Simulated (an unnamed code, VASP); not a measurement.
# How long does r²SCAN take for HfAs4Te2?

The system is a crystal of composition HfAs4Te2. A relaxation of cell and atoms at the r²SCAN+rVV10 level (7 atoms, 6×4×4 k mesh) needed 2.1 min in the unnamed code, on 4 threads of an Arm Neoverse V1.

Starting cell: 7 atoms, space group P2/m, edges of 3.896, 6.825 and 6.841 Å, angles of 107.9°, 90° and 90°, 24.73 Å³ per atom. Relaxation of cell and atoms, computed with the unnamed code. Settings: plane waves to 500 eV with PAW; a 6×4×4 k mesh; no spin polarisation. r²SCAN+rVV10 took 2.1 min on 4 threads of an Arm Neoverse V1. Result: relaxed volume 25.18 Å³/atom, no gap.

The cell is the same as at the start above. Single point with forces, stress and fields on a grid, computed with VASP 6.6.1. Settings: plane waves to 500 eV with PAW (As, Hf_pv, Te); a 6×4×4 k mesh; no spin polarisation; PBEsol. Result: no gap, pressure 0.1 GPa, largest force 0.021 eV/Å.

The r²SCAN+rVV10 run was launched with `dft run input.yaml --threads 4 --pin off --max-ram 4608MiB --backend cpu --events-out ev --progress --plain --runs-dir out`.

Times are wall-clock times, each measured once on a shared host, where other jobs can slow it. The unnamed code was a development build of December 2026, and later builds may differ in speed. Results belong to these settings; their convergence is not shown here.
